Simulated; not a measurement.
# SiNH4OBrF at 2 levels of theory: results, times and hardware

SiNH4OBrF (SMILES Br.[H][O+]=[Si](N)F) has 9 atoms, and is taken here with a charge of +1 and with spin multiplicity 1. A run at the r²SCAN-D4/def2-SVP level (112 basis functions) needed 1.9 s, on 2 threads of an Intel Xeon Platinum 8259CL (Cascade Lake). Every run below took under ten seconds.

Neighbour distances include: Si–F 1.56 Å, Si–O 1.55 Å, Si–N 1.65 Å, Br–H 1.39 Å. No bond of normal length joins HBr and SiNH3OF, which come within 2.65 Å. Single points, computed with an electronic-structure code. Each run used 2 threads of an Intel Xeon Platinum 8259CL (Cascade Lake).
- r²SCAN-D4 (def2-SVP, 112 functions; no search from other starts): 1.9 s; energy −3094.98366 hartree
- HF (STO-3G, 46 functions): 0.34 s; energy −3058.05751 hartree

No cost ratio is given, since the runs differ in settings.

The r²SCAN-D4/def2-SVP run was launched with `dft run input.yaml --threads 2 --pin off --max-ram 4350MiB --events-out events.jsonl --progress --plain --runs-dir runs`.

Each time is the wall time of a single run on a shared host, where other jobs can slow it. The times of the program are those of a development build of December 2026. Unless noted, its times include a search for a lower state from other starts. The results hold for the settings shown, and need not be converged.
